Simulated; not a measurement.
# What PBE and HSE06 cost for C4F2

The system is a sheet of composition C4F2. A run at the HSE06 level (6 atoms, 6×6×1 k mesh) needed 12 s, on 2 threads of an Intel Xeon 6975P-C (Granite Rapids). Every run below took under a minute.

Cell: 6 atoms, edges of 2.560, 2.560 and 21.290 Å, angles of 90°, 90° and 120°. Single points, computed with an electronic-structure code. Settings: no spin polarisation. Each run used 2 threads of an Intel Xeon 6975P-C (Granite Rapids).

| Method | Basis | k mesh | Gap (eV) | Wall time | Notes |
| --- | --- | --- | --- | --- | --- |
| PBE | PAW, 420 eV | 12×12×1 | 4.09 | 1.5 s |  |
| r²SCAN | PAW, 500 eV | 12×12×1 | 4.51 | 4.8 s | also fields on a grid |
| HSE06 | PAW, 420 eV | 6×6×1 | 5.69 | 12 s |  |
| PBE0 | PAW, 420 eV | 6×6×1 | 6.45 | 11 s |  |

No ratio to PBE is drawn for r²SCAN, HSE06 or PBE0, since the runs differ in settings.

The HSE06 run was launched with `dft run input.yaml --threads 2 --pin off --max-ram 6144MiB --backend cpu --events-out ev --progress --plain --runs-dir out`.

Times are wall-clock times, each measured once on a shared host, where other jobs can slow it. The program was a development build of December 2026, and later builds may differ in speed. Gaps are read on the k mesh, which can miss the band edges. Results belong to these settings; their convergence is not shown here.
